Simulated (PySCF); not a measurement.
# How long does PBE0 take for C2H9ClOSi3?

C2H9ClOSi3 (SMILES CO[SiH]1[SiH](C)[SiH]1Cl) has 16 atoms, and is taken here as neutral and with spin multiplicity 1. An NMR calculation at the PBE0/pcSseg-1 level (192 basis functions) needed 22 s in PySCF, on 1 thread of an Intel Xeon 6985P-C. Every run below took under a minute.

Neighbour distances include: Si–Cl 2.06 Å, Si–Si 2.37 to 2.40 Å, Si–O 1.64 Å, Si–C 1.91 Å. NMR calculation, run with PySCF 2.14.0 (with in-house routines). Settings: pcSseg-1 (192 functions); density fitting; continuum solvent, acetonitrile. PBE0 took 22 s on 1 thread of an Intel Xeon 6985P-C. Result: mean C shielding 163.7 ppm, mean H shielding 28.34 ppm, HOMO–LUMO gap 4.81 eV.

Another geometry was used too. Neighbour distances include: Si–Cl 2.04 Å, Si–Si 2.36 to 2.41 Å, Si–O 1.62 Å, Si–C 1.93 Å. NMR calculation, run with PySCF 2.14.0 (with in-house routines). Settings: pcSseg-1 (192 functions); density fitting; continuum solvent, dichloromethane. LC-ωPBE took 26 s on 1 thread of an Intel Xeon 6985P-C. Result: mean C shielding 161.8 ppm, mean H shielding 28.08 ppm, HOMO–LUMO gap 9.65 eV.

Each time is the wall time of a single run on a host shared with other jobs, which makes it rough. The results hold for the settings shown, and need not be converged.
